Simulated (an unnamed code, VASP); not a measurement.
# CaPb3Se4 at 5 levels of theory: results, times and hardware

The system is a crystal of composition CaPb3Se4. A run at the HSE06 level (8 atoms, 2×2×4 k mesh) finished in 3.3 min in the unnamed code, on 4 threads of an Arm Neoverse V1.

Cell: 8 atoms, space group Cmmm, edges of 7.469, 7.469 and 4.301 Å, angles of 90°, 90° and 109.3°, 28.30 Å³ per atom. Single points with forces, stress and bands on a path, run with the unnamed code. Settings: no spin polarisation. Each run used 4 threads of an Arm Neoverse V1.
- PBE (plane waves to 420 eV with PAW; 4×4×6 mesh): 25 s; gap 0.58 eV, pressure 1.8 GPa, largest force 0.031 eV/Å
- r²SCAN (plane waves to 500 eV with PAW; 4×4×6 mesh; also fields on a grid): 29 s; gap 0.86 eV, pressure 0.9 GPa, largest force 0.006 eV/Å
- HSE06 (plane waves to 420 eV with PAW; 2×2×4 mesh; also fields on a grid): 3.3 min; gap 0.98 eV, pressure 1.0 GPa, largest force 0.023 eV/Å
- PBE0 (plane waves to 420 eV with PAW; 2×2×4 mesh): 2.9 min; gap 1.58 eV, pressure 1.0 GPa, largest force 0.020 eV/Å

No ratio to PBE is drawn for r²SCAN, HSE06 or PBE0, since the runs differ in settings.

Starting cell: 8 atoms, space group Cmmm, edges of 7.424, 7.424 and 4.277 Å, angles of 90°, 90° and 109.4°, 27.80 Å³ per atom. Relaxation of cell and atoms, computed with VASP 6.6.1. Settings: plane waves to 550 eV with PAW (Ca_sv, Pb_d, Se); a 4×4×6 k mesh; no spin polarisation. r²SCAN+rVV10 result: relaxed volume 28.41 Å³/atom, gap 0.84 eV.

r²SCAN+rVV10 includes a first relaxation with PBE.

The HSE06 run was launched with `dft run input.yaml --threads 4 --pin off --max-ram 5529MiB --backend cpu --events-out ev --progress --plain --runs-dir out`.

Each time is the wall time of a single run on a shared host, where other jobs can slow it. The unnamed code was a development build of December 2026, and later builds may differ in speed. Gaps are read on the k mesh, which can miss the band edges. Results belong to these settings; their convergence is not shown here.
